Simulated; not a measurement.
# Timings for C2H6ClFSi: HF and r²SCAN

C2H6ClFSi has 11 atoms, and is taken here as neutral and with spin multiplicity 1. A run at the r²SCAN-D4/def2-SVP level (108 basis functions) took 5.7 s, on 2 threads of an AMD EPYC (Zen 3). Every run below took under ten seconds.

Neighbour distances include: Si–F 1.67 Å, Si–C 1.91 Å, C–C 1.53 Å, Cl–H 1.28 Å. No bond of normal length joins C2H5FSi and HCl, which come within 1.97 Å. Single points, run with an electronic-structure code. Hardware for each run: 2 threads of an AMD EPYC (Zen 3).

| Method | Basis | Energy (hartree) | Wall time | Notes |
| --- | --- | --- | --- | --- |
| r²SCAN-D4 | def2-SVP (108 functions) | −928.84822 | 5.7 s | no search from other starts |
| HF | STO-3G (39 functions) | −916.49162 | 1.2 s |  |

No ratio is drawn from the two times, since the runs differ in settings.

The r²SCAN-D4/def2-SVP run was launched with `dft run input.yaml --threads 2 --pin off --max-ram 4350MiB --events-out events.jsonl --progress --plain --runs-dir runs`.

Each time is the wall time of a single run on a host shared with other jobs, which makes it rough. The program was a development build of December 2026, and later builds may differ in speed. Unless noted, its times include a search for a lower state from other starts. Results belong to these settings; their convergence is not shown here.
